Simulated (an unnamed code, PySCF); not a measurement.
# How long does PBE0 take for C4H8BClO?

C4H8BClO (SMILES BC1COCC1Cl) has 15 atoms, and is taken here as neutral and with spin multiplicity 1. An NMR calculation at the PBE0/pcSseg-1 level (166 basis functions) took 52 s in PySCF, on 1 thread of an Arm Neoverse N1.

Neighbour distances include: C–Cl 1.78 Å, C–O 1.41 Å, C–C 1.54 Å, B–C 1.57 Å. Single points, computed with the unnamed code. Each one ran with 2 threads of an Intel Xeon 6975P-C (Granite Rapids).
- r²SCAN-D4 (def2-SVP, 142 functions; no search from other starts): energy −716.95111 hartree, HOMO–LUMO gap 3.81 eV
- HF (STO-3G, 47 functions): energy −707.08625 hartree

Neighbour distances include: C–Cl 1.78 Å, C–O 1.41 Å, C–C 1.54 Å, B–C 1.57 Å. NMR calculation with field gradients and fields on a grid, computed with PySCF 2.14.0 (with in-house routines). Settings: pcSseg-1 (166 functions); density fitting. PBE0 took 52 s on 1 thread of an Arm Neoverse N1. Result: mean C shielding 115.9 ppm, mean H shielding 26.81 ppm, HOMO–LUMO gap 5.72 eV.

The r²SCAN-D4/def2-SVP run was launched with `dft run input.yaml --threads 2 --pin off --max-ram 5220MiB --events-out events.jsonl --progress --plain --runs-dir runs`.

Each time is the wall time of a single run on a host shared with other jobs, which makes it rough. The unnamed code was a development build of December 2026. Results belong to these settings; their convergence is not shown here.
